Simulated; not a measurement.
Timings for Na4Cl4: PBE, CCSD(T) and more

Na4Cl4 has 8 atoms, and is taken here as neutral and with spin multiplicity 1. A run at the CCSD(T)/def2-SVP level (132 basis functions) needed 27 s, on 4 threads of an AMD EPYC 7B13 (Zen 3), building on an earlier run. Every run below took under a minute.

Neighbour distances: Na–Cl 2.62 Å, Na–Na 3.42 Å. Single points, computed with an electronic-structure code. Settings: no search from other starts; started from an earlier run. Each run used 4 threads of an AMD EPYC 7B13 (Zen 3).

Method        Basis                      Energy (hartree)  Correlation energy (hartree)  HOMO–LUMO gap (eV)  Wall time  Notes
BLYP-D4       def2-TZVP (276 functions)  −2490.51693       –                             4.95                6.0 s
PBE-D4        def2-TZVP (276 functions)  −2489.30240       –                             5.11                6.0 s      also forces
r²SCAN-D4     def2-TZVP (276 functions)  −2490.29771       –                             6.07                9.5 s
CAM-B3LYP-D4  def2-TZVP (276 functions)  −2490.56305       –                             8.89                12 s
PBE0-D4       def2-TZVP (276 functions)  −2489.51721       –                             7.04                9.5 s
r²SCAN0-D4    def2-TZVP (276 functions)  −2490.25928       –                             7.64                15 s
MP2           def2-TZVP (276 functions)  −2487.43925       −1.46452                      –                   9.0 s      24 frozen orbitals
CCSD(T)       def2-SVP (132 functions)   −2485.77951       −0.63203                      –                   27 s       24 frozen orbitals

No ratio to PBE-D4/def2-TZVP is drawn for the higher levels, since the runs differ in settings.

The CCSD(T)/def2-SVP run was launched with:
    dft run in.yaml --threads 4 --pin off --events-out ev --progress --plain --max-ram 4787MiB

Each time is the wall time of a single run on a host shared with other jobs, which makes it rough. The times of the program are those of a development build of December 2026. The results hold for the settings shown, and need not be converged.
